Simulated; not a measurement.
# The cost of calculations on C5H4Cl2F4O2Ti

C5H4Cl2F4O2Ti (SMILES CC1=CC(C(F)(F)F)=[O+][Ti-]([F])([Cl])([Cl])[O]1) has 18 atoms, and is taken here as neutral and with spin multiplicity 1. A run at the CCSD(T)/def2-TZVPP level (545 basis functions) finished in 94 s, on one NVIDIA H100 GPU and 11 threads of an AMD EPYC 7R13 (Zen 3).

Neighbour distances include: Ti–Cl 2.19 to 2.21 Å, Ti–F 1.74 Å, Ti–O 1.92 to 2.07 Å, C–F 1.32 to 1.34 Å. Single points, computed with an electronic-structure code. Each one ran with one NVIDIA H100 GPU and 11 threads of an AMD EPYC 7R13 (Zen 3).

| Method | Basis | Energy (hartree) | Correlation energy (hartree) | HOMO–LUMO gap (eV) | Dipole (D) | Wall time | Notes |
| --- | --- | --- | --- | --- | --- | --- | --- |
| LDA | def2-TZVPP (545 functions) | −2502.97062 | – | 2.95 | – | 2.1 s |  |
| revPBE-D4 | def2-TZVPP (545 functions) | −2512.83047 | – | 3.01 | – | 2.5 s |  |
| B97M-V | def2-TZVPP (545 functions) | −2512.65378 | – | 3.29 | – | 3.0 s |  |
| r²SCAN-D4 | def2-TZVPP (545 functions) | −2512.86720 | – | 3.27 | 5.78 | 2.7 s | also forces |
| HSE06-D4 | def2-TZVPP (545 functions) | −2511.95633 | – | 4.17 | – | 3.0 s |  |
| PBE0-D4 | def2-TZVPP (545 functions) | −2512.01334 | – | 4.94 | – | 2.6 s |  |
| r²SCANh-D4 | def2-TZVPP (545 functions) | −2512.80070 | – | 4.01 | – | 2.7 s |  |
| PBE-QIDH | def2-TZVPP (545 functions) | −2511.60952 | – | – | – | 4.2 s | 26 frozen orbitals |
| MP2 | def2-QZVPP (980 functions) | −2510.54372 | −3.30493 | – | – | 6.5 s | 26 frozen orbitals |
| RPA@PBE | def2-TZVPP (545 functions) | −2511.61605 | −4.69509 | – | – | 4.0 s | 26 frozen orbitals |
| CCSD(T) | def2-TZVPP (545 functions) | −2510.39052 | −3.22418 | – | – | 94 s | 26 frozen orbitals |

No ratio to LDA/def2-TZVPP is drawn for the higher levels, because of different settings or a GPU on a shared host.

The CCSD(T)/def2-TZVPP run was launched with `dft run in.yaml --threads 11 --pin off --events-out ev --progress --plain --max-ram 110592MiB --backend cuda --devices 0, --max-vram 75GiB`.

Times are wall-clock times, each measured once on a host shared with other jobs, which makes it rough. The times of the program are those of a development build of December 2026. Unless noted, its times include a search for a lower state from other starts. The results hold for the settings shown, and need not be converged.
